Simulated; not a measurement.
Timings for Ni3H: PBE, RPA@PBE and more

Ni3H has 4 atoms, and is taken here as neutral and with spin multiplicity 2. A run at the RPA@PBE/def2-TZVP level (141 basis functions) finished in 16 s, on 4 threads of an Arm Neoverse V1, building on an earlier run. Every run below took under a minute.

Neighbour distances: Ni–Ni 2.17 to 2.44 Å, Ni–H 1.51 Å. Single points, run with an electronic-structure code. Settings: unrestricted; no search from other starts. Each run used 4 threads of an Arm Neoverse V1.

Method      Basis                      Energy (hartree)  Correlation energy (hartree)  Wall time  Notes
PBE-D4      def2-TZVP (141 functions)  −4524.89427       –                             14 s       started from an earlier run
revPBE-D4   def2-TZVP (141 functions)  −4525.32134       –                             13 s       started from an earlier run
r²SCAN-D4   def2-TZVP (141 functions)  −4525.52891       –                             37 s       started from an earlier run
HF          STO-3G (55 functions)      −4471.10266       –                             4.3 s
BHLYP-D4    def2-TZVP (141 functions)  −4525.35972       –                             34 s       started from an earlier run
PBE0-D4     def2-TZVP (141 functions)  −4524.83079       –                             44 s       started from an earlier run
r²SCANh-D4  def2-TZVP (141 functions)  −4525.44705       –                             39 s       started from an earlier run
MP2         def2-TZVP (141 functions)  −4522.90857       −1.96213                      17 s       15 frozen orbitals; started from an earlier run
RPA@PBE     def2-TZVP (141 functions)  −4523.27559       −2.74818                      16 s       15 frozen orbitals; started from an earlier run

No ratio to PBE-D4/def2-TZVP is drawn for the higher levels, because of a start from an earlier run. ⟨S²⟩ of the unrestricted determinant reaches 5.49, against 0.75 for a pure spin state.

The RPA@PBE/def2-TZVP run was launched with:
    dft run in.yaml --threads 4 --pin off --events-out ev --progress --plain --max-ram 3916MiB

Times are wall-clock times, each measured once on a shared host, where other jobs can slow it. The times of the program are those of a development build of December 2026. Results belong to these settings; their convergence is not shown here.
